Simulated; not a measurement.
What PBE and r²SCAN cost for Zr4InAs3

The system is a crystal of composition Zr4InAs3. A run at the r²SCAN level (8 atoms, 12×12×12 k mesh) finished in 15 min, on 1 thread of an Arm Neoverse V1.

Cell: 8 atoms, space group R-3m, edges of 14.086 Å, angles of 15.5°, 21.64 Å³ per atom. Single points with forces, stress, bands on a path, DOS, Bader charges, populations and fields on a grid, run with an electronic-structure code. Settings: a 12×12×12 k mesh; no spin polarisation. Each run used 1 thread of an Arm Neoverse V1.

Method  Basis        Gap (eV)  Pressure (GPa)  Largest force (eV/Å)  Wall time
PBE     PAW, 420 eV  none      0.0             0.007                 8.4 min
r²SCAN  PAW, 500 eV  none      −0.7            0.064                 15 min

No cost ratio is given, since the runs differ in settings.

The r²SCAN run was launched with:
    dft run input.yaml --threads 1 --pin off --max-ram 2560MiB --backend cpu --events-out ev --progress --plain --runs-dir out

Each time is the wall time of a single run on a host shared with other jobs, which makes it rough. The program was a development build of December 2026, and later builds may differ in speed. The results hold for the settings shown, and need not be converged.
